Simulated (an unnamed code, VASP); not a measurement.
# Nb2C at 3 levels of theory: results, times and hardware

The system is a crystal of composition Nb2C. A run at the HSE06 level (3 atoms, 9×9×6 k mesh) needed 8.4 min in the unnamed code, on 2 threads of an Arm Neoverse V2.

Starting cell: 3 atoms, space group P-3m1, edges of 3.049, 3.049 and 4.845 Å, angles of 90°, 90° and 120°, 13.01 Å³ per atom. Relaxation of cell and atoms, computed with the unnamed code. Settings: plane waves to 500 eV with PAW; a 6×6×4 k mesh; no spin polarisation. r²SCAN took 21 s on 1 thread of an Arm Neoverse V1. Result: relaxed volume 14.08 Å³/atom, no gap.

Another cell: 3 atoms, space group P-3m1, edges of 3.148, 3.148 and 4.996 Å, angles of 90°, 90° and 120°, 14.29 Å³ per atom. Single point with forces, stress and populations, computed with VASP 6.6.1. Settings: plane waves to 520 eV with PAW (C, Nb_sv); a 6×6×4 k mesh; spin-polarised; PBE. Result: no gap, pressure −3.3 GPa, largest force 0.115 eV/Å.

Another cell: 3 atoms, space group P-3m1, edges of 3.137, 3.137 and 4.988 Å, angles of 90°, 90° and 120°, 14.17 Å³ per atom. Single point with forces, stress, bands on a path, DOS, populations and fields on a grid, run with the unnamed code. Settings: plane waves to 420 eV with PAW; a 9×9×6 k mesh; no spin polarisation. HSE06 took 8.4 min on 2 threads of an Arm Neoverse V2. Result: no gap, pressure −5.1 GPa, largest force 0.207 eV/Å.

The HSE06 run was launched with `dft run input.yaml --threads 2 --pin off --max-ram 5120MiB --backend cpu --events-out ev --progress --plain --runs-dir out`.

Each time is the wall time of a single run on a shared host, where other jobs can slow it. The unnamed code was a development build of December 2026, and later builds may differ in speed. The results hold for the settings shown, and need not be converged.
